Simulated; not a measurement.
# What PBE and B3LYP cost for WH5F2

WH5F2 has 8 atoms, and is taken here as neutral and with spin multiplicity 2. A geometry optimisation at the B3LYP-D4/def2-SVP level (85 basis functions) finished in 2.1 min, on 2 threads of an Intel Xeon Platinum 8259CL (Cascade Lake).

Neighbour distances at the start: W–F 1.85 Å, W–H 1.69 to 1.71 Å, F–H 0.93 Å. No bond of normal length joins WH4F and HF, which come within 1.97 Å. Geometry optimisation, run with an electronic-structure code. Settings: def2-SVP (85 functions); unrestricted; core potential. B3LYP-D4 took 2.1 min on 2 threads of an Intel Xeon Platinum 8259CL (Cascade Lake). Result: energy −269.62040 hartree, dipole 2.83 D.

Neighbour distances at the start: W–F 1.88 Å, W–H 1.70 to 1.71 Å, F–H 0.94 Å. No bond of normal length joins WH4F and HF, which come within 2.15 Å. Geometry optimisation, computed with an electronic-structure code. Settings: def2-mTZVP (89 functions); unrestricted; core potential. PBE took 20 s on 4 threads of an Arm Neoverse V1. Result: energy −269.65701 hartree, dipole 2.16 D.

The B3LYP-D4/def2-SVP run was launched with `dft run input.yaml --threads 2 --pin off --max-ram 3072MiB --backend cpu --events-out ev --progress --plain --runs-dir out`.

Each time is the wall time of a single run on a host shared with other jobs, which makes it rough. The program was a development build of December 2026, and later builds may differ in speed. Unless noted, its times include a search for a lower state from other starts. The results hold for the settings shown, and need not be converged.
